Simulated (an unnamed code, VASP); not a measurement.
# The cost of calculations on Bi5Te5

The system is a slab of composition Bi5Te5. A relaxation of the atoms at the r²SCAN level (10 atoms, 8×6×1 k mesh) finished in 6.4 min in the unnamed code, on 2 threads of an Intel Xeon 6975P-C (Granite Rapids).

Cell: 10 atoms, edges of 4.598, 6.502 and 24.196 Å, angles of 90°. Single point with forces and stress, run with VASP 6.6.1. Settings: plane waves to 400 eV with PAW (Bi_d, Te); a 10×8×1 k mesh; no spin polarisation; PBE. Result: no gap, largest force 0.038 eV/Å.

Another structure of this composition, at the start: 10 atoms, edges of 4.573, 6.467 and 24.145 Å, angles of 90°. Relaxation of the atoms, computed with the unnamed code. Further output: fields on a grid. Settings: plane waves to 500 eV with PAW; an 8×6×1 k mesh; no spin polarisation. r²SCAN took 6.4 min on 2 threads of an Intel Xeon 6975P-C (Granite Rapids). Result: no gap.

The r²SCAN run was launched with `dft run input.yaml --threads 2 --pin off --max-ram 5120MiB --backend cpu --events-out ev --progress --plain --runs-dir out`.

Times are wall-clock times, each measured once on a host shared with other jobs, which makes it rough. The times of the unnamed code are those of a development build of December 2026. Results belong to these settings; their convergence is not shown here.
